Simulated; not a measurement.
# AlPO4: results and run times by method

The system is a crystal of composition AlPO4. A run at the G₀W₀@HSE06 level (6 atoms, 4×4×4 k mesh) needed 24 s, on one NVIDIA H100 GPU and 2 threads of an AMD EPYC 7R13 (Zen 3).

Cell: 6 atoms, space group I-4, edges of 5.120 Å, angles of 121.3°, 121.3° and 87.8°, 15.50 Å³ per atom. Single points, computed with an electronic-structure code. Settings: no spin polarisation.

| Method | Basis | k mesh | Gap (eV) | Pressure (GPa) | Largest force (eV/Å) | Wall time | Hardware | Notes |
| --- | --- | --- | --- | --- | --- | --- | --- | --- |
| PBE | PAW, 420 eV | 6×6×6 | 5.86 | 5.2 | 0.636 | 8.2 s | 1 thread, Arm Neoverse V1 | also forces and stress |
| r²SCAN | PAW, 500 eV | 8×8×8 | 6.48 | 1.0 | 0.201 | 14 s | 2 threads, AMD EPYC 7R13 (Zen 3) | also forces, stress and bands on a path |
| HSE06 | PAW, 420 eV | 6×6×6 | 7.63 | 0.8 | 0.060 | 40 s | 1 × NVIDIA H100 + 2 threads, AMD EPYC 7R13 (Zen 3) | also forces, stress and bands on a path |
| PBE0 | PAW, 420 eV | 6×6×6 | 8.40 | 0.7 | 0.059 | 48 s | 1 × NVIDIA H100 + 2 threads, AMD EPYC 7R13 (Zen 3) | also forces, stress and bands on a path |
| G₀W₀@HSE06 | PAW, 420 eV | 4×4×4 | 9.51 | – | – | 24 s | 1 × NVIDIA H100 + 2 threads, AMD EPYC 7R13 (Zen 3) | 211 empty bands; screening to 100 eV; contour deformation |
| G₀W₀@PBEsol | PAW, 420 eV | 4×4×4 | 9.09 | – | – | 16 s | 1 × NVIDIA H100 + 2 threads, AMD EPYC 7R13 (Zen 3) | 468 empty bands; screening to 170 eV; contour deformation |

No ratio to PBE is drawn for the higher levels, since the runs differ in hardware and settings. The gap is 1.77 eV wider with HSE06 than with PBE. The 9.51 eV of G₀W₀@HSE06 is a quasiparticle gap; its starting point has 7.63 eV.

The r²SCAN run was launched with `dft run input.yaml --threads 2 --pin off --max-ram 20275MiB --backend cpu --events-out ev --progress --plain --runs-dir out`.

Each time is the wall time of a single run on a host shared with other jobs, which makes it rough. Other jobs may have used the GPU too. The program was a development build of December 2026, and later builds may differ in speed. Gaps are read on the k mesh, which can miss the band edges. The results hold for the settings shown, and need not be converged.
